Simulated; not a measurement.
# C18H15F6SbTe at 2 levels of theory: results, times and hardware

C18H15F6SbTe (SMILES [F][Sb-]([F])([F])([F])([F])[F].c1ccc([Te+](c2ccccc2)c2ccccc2)cc1) has 41 atoms, and is taken here as neutral and with spin multiplicity 3, which need not be its ground state. A run at the PBE0-D4/def2-TZVP level (934 basis functions) needed 22 s, on one NVIDIA H100 GPU and 2 threads of an AMD EPYC 7R13 (Zen 3). Every run below took under a minute.

Neighbour distances: Sb–F 1.93 to 2.01 Å, C–Te 2.14 to 2.16 Å, C–C 1.40 to 1.41 Å, C–H 1.10 Å. No bond of normal length joins SbF6 and C18H15Te, which come within 2.23 Å. Single points, run with an electronic-structure code. Settings: def2-TZVP (934 functions); unrestricted; no search from other starts; density fitting; core potential. Each one ran with one NVIDIA H100 GPU and 2 threads of an AMD EPYC 7R13 (Zen 3).
- PBE-D4 (started from an earlier run): 26 s; energy −1801.37501 hartree
- PBE0-D4: 22 s; energy −1801.42331 hartree

No cost ratio is given, since the runs differ in settings.

The PBE0-D4 run was launched with `dft run in.yaml --threads 2 --pin off --events-out ev --progress --plain --max-ram 32768MiB --backend cuda --devices 0, --max-vram 18GiB`.

Times are wall-clock times, each measured once on a host shared with other jobs, which makes it rough. Other jobs may have used the GPU too. The times of the program are those of a development build of December 2026. The results hold for the settings shown, and need not be converged.
